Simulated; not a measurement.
LiSi2H5: results and run times by method

LiSi2H5 has 8 atoms, and is taken here as neutral and with spin multiplicity 1. A run at the CCSD(T)/def2-TZVPP level (173 basis functions) took 9.0 s, on 2 threads of an Intel Xeon 6975P-C (Granite Rapids). Every run below took under ten seconds.

Neighbour distances: Si–Si 2.34 Å, Li–Si 2.45 Å, Si–H 1.49 to 1.50 Å. Single points, computed with an electronic-structure code. Settings: def2-TZVPP (173 functions). Each run used 2 threads of an Intel Xeon 6975P-C (Granite Rapids).

Method     Energy (hartree)  Correlation energy (hartree)  HOMO–LUMO gap (eV)  Wall time  Notes
PBE-D4     −589.17925        –                             –                   1.1 s
r²SCAN-D4  −589.44743        –                             –                   1.9 s
B3LYP-D4   −589.57387        –                             –                   1.5 s
PBE0-D4    −589.24522        –                             4.16                1.4 s
ωB97M-V    −589.43708        –                             –                   4.2 s
CCSD(T)    −588.59160        −0.36783                      –                   9.0 s      10 frozen orbitals

At the same numerical settings on the same kind of machine, r²SCAN-D4 took about 1.8 times as long as PBE-D4, ωB97M-V about 4.0 times and CCSD(T) about 8.6 times.

The CCSD(T) run was launched with:
    dft run in.yaml --threads 2 --pin off --events-out ev --progress --plain --max-ram 4352MiB

Each time is the wall time of a single run on a host shared with other jobs, which makes it rough. The program was a development build of December 2026, and later builds may differ in speed. Unless noted, its times include a search for a lower state from other starts. The results hold for the settings shown, and need not be converged.
